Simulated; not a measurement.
# GePNHF2 at 4 levels of theory: results, times and hardware

GePNHF2 (SMILES F[P][NH][Ge][F]) has 6 atoms, and is taken here as neutral and with spin multiplicity 2. A run at the CCSD(T)/def2-SVP level (97 basis functions) took 18 s, on 2 threads of an Intel Xeon 6975P-C (Granite Rapids).

Neighbour distances include: Ge–F 1.78 Å, Ge–N 1.90 Å, P–F 1.63 Å, P–N 1.69 Å. Single points, computed with an electronic-structure code. Settings: unrestricted. Hardware for each run: 2 threads of an Intel Xeon 6975P-C (Granite Rapids).

| Method | Basis | Energy (hartree) | Correlation energy (hartree) | Dipole (D) | Wall time | Notes |
| --- | --- | --- | --- | --- | --- | --- |
| PBE0 | def2-TZVPD (223 functions) | −2672.95236 | – | 0.48 | 7.2 s | also forces |
| MP2 | def2-TZVPP (197 functions) | −2671.27441 | −1.05453 | – | 8.4 s | 17 frozen orbitals |
| CCSD(T) | def2-SVP (97 functions) | −2670.37814 | −0.87799 | – | 18 s | 17 frozen orbitals |

No ratio to PBE0/def2-TZVPD is drawn for MP2/def2-TZVPP or CCSD(T)/def2-SVP, since the runs differ in settings.

Another geometry was used too. Neighbour distances include: Ge–F 1.81 Å, Ge–N 1.86 Å, P–F 1.65 Å, P–N 1.68 Å. Single point, computed with an electronic-structure code. Settings: def2-SVP (97 functions); unrestricted; no search from other starts. r²SCAN-D4 took 1.5 s on 2 threads of an Intel Xeon 6975P-C (Granite Rapids). Result: energy −2672.74196 hartree.

The CCSD(T)/def2-SVP run was launched with `dft run input.yaml --threads 2 --pin off --max-ram 4350MiB --events-out events.jsonl --progress --plain --runs-dir runs`.

Each time is the wall time of a single run on a shared host, where other jobs can slow it. The times of the program are those of a development build of December 2026. Unless noted, its times include a search for a lower state from other starts. The results hold for the settings shown, and need not be converged.
